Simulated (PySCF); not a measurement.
# The cost of calculations on C5H5BrOSi

C5H5BrOSi (SMILES O=CC1=C[SiH](Br)C=C1) has 13 atoms, and is taken here as neutral and with spin multiplicity 1. An NMR calculation at the mPW1PW91/pcSseg-1 level (192 basis functions) took 39 s in PySCF, on 1 thread of an Intel Xeon Platinum 8259CL (Cascade Lake). Every run below took under a minute.

Neighbour distances include: Si–Br 2.22 Å, Si–C 1.88 Å, C–O 1.20 Å, C–C 1.34 to 1.47 Å. NMR calculation, computed with PySCF 2.14.0 (with in-house routines). Settings: pcSseg-1 (192 functions); density fitting; continuum solvent, acetonitrile. mPW1PW91 took 39 s on 1 thread of an Intel Xeon Platinum 8259CL (Cascade Lake). Result: mean C shielding 25.7 ppm, mean H shielding 24.21 ppm, HOMO–LUMO gap 4.37 eV.

Another geometry was used too. Neighbour distances include: Si–Br 2.23 Å, Si–C 1.88 to 1.90 Å, C–O 1.20 Å, C–C 1.35 to 1.48 Å. NMR calculation, run with PySCF 2.14.0 (with in-house routines). Settings: pcSseg-1 (192 functions); density fitting; continuum solvent, benzene. BP86 took 31 s on 1 thread of an Intel Xeon Platinum 8259CL (Cascade Lake). Result: mean C shielding 20.5 ppm, mean H shielding 24.07 ppm, HOMO–LUMO gap 2.53 eV.

Times are wall-clock times, each measured once on a shared host, where other jobs can slow it. The results hold for the settings shown, and need not be converged.
